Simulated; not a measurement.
# Timings for C6H17NSi: RPBE, r²SCAN50 and more

C6H17NSi has 25 atoms, and is taken here with a charge of +1 and with spin multiplicity 2. A run at the r²SCAN50-D3(BJ)/6-31G level (110 basis functions) took 15 s, on 4 threads of an AMD EPYC 7R13 (Zen 3).

Neighbour distances include: Si–N 1.73 Å, Si–C 1.88 Å, C–C 1.53 Å, N–H 1.01 Å. Single points, computed with an electronic-structure code. Settings: unrestricted. Each one ran with 4 threads of an AMD EPYC 7R13 (Zen 3).
- RPBE-D3(BJ) (def2-mTZVP, 206 functions; also forces): 15 s; energy −583.03877 hartree
- wPBEh (def2-SVP, 201 functions; also forces): 16 s; energy −582.11553 hartree
- r²SCAN50-D3(BJ) (6-31G, 110 functions): 15 s; energy −582.47003 hartree

No ratio to RPBE-D3(BJ)/def2-mTZVP is drawn for r²SCAN50-D3(BJ)/6-31G, since the runs differ in settings. A busy host probably lengthened the run of r²SCAN50-D3(BJ)/6-31G.

The r²SCAN50-D3(BJ)/6-31G run was launched with `dft run in.yaml --threads 4 --pin off --events-out ev --progress --plain --max-ram 46080MiB --backend cpu`.

Each time is the wall time of a single run on a shared host, where other jobs can slow it. The times of the program are those of a development build of December 2026. Unless noted, its times include a search for a lower state from other starts. The results hold for the settings shown, and need not be converged.
